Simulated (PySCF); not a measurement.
# How long does PBE0 take for C6H15N?

C6H15N (SMILES CC(C)CN(C)C) has 22 atoms, and is taken here as neutral and with spin multiplicity 1. A TDDFT calculation at the PBE0/def2-SVPD level (260 basis functions) finished in 63 s in PySCF, on 1 thread of an Arm Neoverse V1.

Neighbour distances: C–N 1.45 Å, C–C 1.53 Å, C–H 1.09 to 1.11 Å. TDDFT calculations with polarisability, computed with PySCF 2.14.0 (with in-house routines). Settings: def2-SVPD (260 functions); density fitting. Each run used 1 thread of an Arm Neoverse V1.
- PBE0 (6 singlets and 2 triplets; also fields on a grid): 63 s; lowest singlet excitation 5.81 eV, HOMO–LUMO gap 6.88 eV
- X3LYP (1 singlet): 38 s; lowest singlet excitation 5.54 eV, HOMO–LUMO gap 6.44 eV

No ratio is drawn from the two times, since the runs differ in settings.

Each time is the wall time of a single run on a shared host, where other jobs can slow it. The results hold for the settings shown, and need not be converged.
